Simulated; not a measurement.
# Li8Nb7RuO23: results and run times by method

The system is a supercell of composition Li8Nb7RuO23. A run at the HSE06 level (39 atoms, 1×1×1 shifted k mesh) needed 2.5 min, on 8 threads of an Arm Neoverse V2, building on an earlier run.

Cell: 39 atoms, edges of 5.550, 11.101 and 11.101 Å, angles of 55.7°, 11.18 Å³ per atom. Single points with forces, computed with an electronic-structure code. Settings: a 1×1×1 shifted k mesh; spin-polarised; total moment held.

| Method | Basis | Gap (eV) | Largest force (eV/Å) | Net moment (μB) | Wall time | Hardware | Notes |
| --- | --- | --- | --- | --- | --- | --- | --- |
| PBE | PAW (an earlier set), 550 eV | 0.44 | 0.024 | 1.00 | 12 s | 8 threads, Arm Neoverse V2 |  |
| r²SCAN | PAW (an earlier set), 500 eV | 0.92 | 0.587 | 1.00 | 20 s | 8 threads, Arm Neoverse V2 |  |
| HSE06 | PAW (an earlier set), 420 eV | 2.19 | 0.827 | 1.00 | 2.5 min | 8 threads, Arm Neoverse V2 | started from an earlier run; also populations, field gradients and analysis of states |
| HSE06 | PAW (an earlier set), 420 eV | 2.19 | 0.827 | 1.00 | 34 s | 1 × NVIDIA H100 + 2 threads, AMD EPYC 7R13 (Zen 3) | started from an earlier run; also populations, field gradients and analysis of states |

No ratio to PBE is drawn for r²SCAN, HSE06 (CPU) or HSE06 (GPU), since the runs differ in hardware or settings.

The HSE06 (CPU) run was launched with `dft run input.yaml --threads 8 --pin off --max-ram 18841MiB --backend cpu --events-out ev --progress --plain --runs-dir out`.

Each time is the wall time of a single run on a host shared with other jobs, which makes it rough. Other jobs may have used the GPU too. The times of the program are those of a development build of December 2026. With spin, its times can include a search for a lower state. Gaps lie between the cell's highest filled and lowest empty level on the k mesh. The 1×1×1 mesh is coarse, and a denser one would cost more. The results hold for the settings shown, and need not be converged.
